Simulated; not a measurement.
# The cost of calculations on C4H5BOS

C4H5BOS (SMILES OC1=CC=C(S)B1) has 12 atoms, and is taken here as neutral and with spin multiplicity 1. A run at the r²SCAN-D4/def2-SVP level (127 basis functions) took 9.4 s, on 2 threads of an Intel Xeon at 2.5 GHz (Skylake/Cascade Lake). Every run below took under ten seconds.

Neighbour distances include: C–S 1.76 Å, C–O 1.36 Å, C–C 1.35 to 1.47 Å, B–C 1.57 to 1.58 Å. Single points, computed with an electronic-structure code. Each one ran with 2 threads of an Intel Xeon at 2.5 GHz (Skylake/Cascade Lake).

| Method | Basis | Energy (hartree) | HOMO–LUMO gap (eV) | Wall time | Notes |
| --- | --- | --- | --- | --- | --- |
| r²SCAN-D4 | def2-SVP (127 functions) | −653.14233 | 0.80 | 9.4 s | no search from other starts |
| HF | STO-3G (44 functions) | −643.83826 | – | 1.8 s |  |

No cost ratio is given, since the runs differ in settings.

The r²SCAN-D4/def2-SVP run was launched with `dft run input.yaml --threads 2 --pin off --max-ram 5220MiB --events-out events.jsonl --progress --plain --runs-dir runs`.

Each time is the wall time of a single run on a shared host, where other jobs can slow it. The times of the program are those of a development build of December 2026. Unless noted, its times include a search for a lower state from other starts. Results belong to these settings; their convergence is not shown here.
